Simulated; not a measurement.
# The cost of calculations on TiCl2F2

TiCl2F2 has 5 atoms, and is taken here with a charge of +1 and with spin multiplicity 2. A run at the PBE0-D4/def2-TZVP level (181 basis functions) finished in 8.0 s, on 4 threads of an Arm Neoverse V2, building on an earlier run. Every run below took under a minute.

Neighbour distances: Ti–Cl 2.18 Å, Ti–F 1.73 Å. Single points, run with an electronic-structure code. Settings: def2-TZVP (181 functions); unrestricted; no search from other starts; started from an earlier run. Each run used 4 threads of an Arm Neoverse V2.
- PBE-D4: 3.6 s; energy −1968.77923 hartree
- r²SCAN-D4: 19 s; energy −1969.37538 hartree
- PBE0-D4: 8.0 s; energy −1968.82585 hartree

No ratio to PBE-D4 is drawn for r²SCAN-D4 or PBE0-D4, because of a start from an earlier run.

The PBE0-D4 run was launched with `dft run in.yaml --threads 4 --pin off --events-out ev --progress --plain --max-ram 3916MiB`.

Times are wall-clock times, each measured once on a host shared with other jobs, which makes it rough. The program was a development build of December 2026, and later builds may differ in speed. Results belong to these settings; their convergence is not shown here.
